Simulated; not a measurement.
# AgCuO2: results and run times by method

The system is a crystal of composition AgCuO2. A relaxation of cell and atoms at the r²SCAN level (4 atoms, 12×10×8 k mesh) finished in 17 min, on 2 threads of an Intel Xeon at 2.5 GHz (Skylake/Cascade Lake).

Starting cell: 4 atoms, space group Pmmm, edges of 2.816, 3.354 and 5.404 Å, angles of 90°, 12.76 Å³ per atom. Relaxations of cell and atoms, run with an electronic-structure code.

| Method | Basis | k mesh | Relaxed volume (Å³/atom) | Gap (eV) | Net moment (μB) | Wall time | Hardware | Notes |
| --- | --- | --- | --- | --- | --- | --- | --- | --- |
| PBE | PAW, 420 eV | 6×6×4 | 13.21 | none | – | 15 s | 1 thread, Intel Xeon Platinum 8488C (Sapphire Rapids) | no spin polarisation |
| r²SCAN | PAW, 500 eV | 12×10×8 | 12.76 | none | 0.18 | 17 min | 2 threads, Intel Xeon at 2.5 GHz (Skylake/Cascade Lake) | spin-polarised; also populations and fields on a grid |

No cost ratio is given, since the runs differ in hardware and settings.

The r²SCAN run was launched with `dft run input.yaml --threads 2 --pin off --max-ram 5120MiB --backend cpu --events-out ev --progress --plain --runs-dir out`.

Each time is the wall time of a single run on a shared host, where other jobs can slow it. The times of the program are those of a development build of December 2026. With spin, its times can include a search for a lower state. Some runs may not have reached the lowest state. The results hold for the settings shown, and need not be converged.
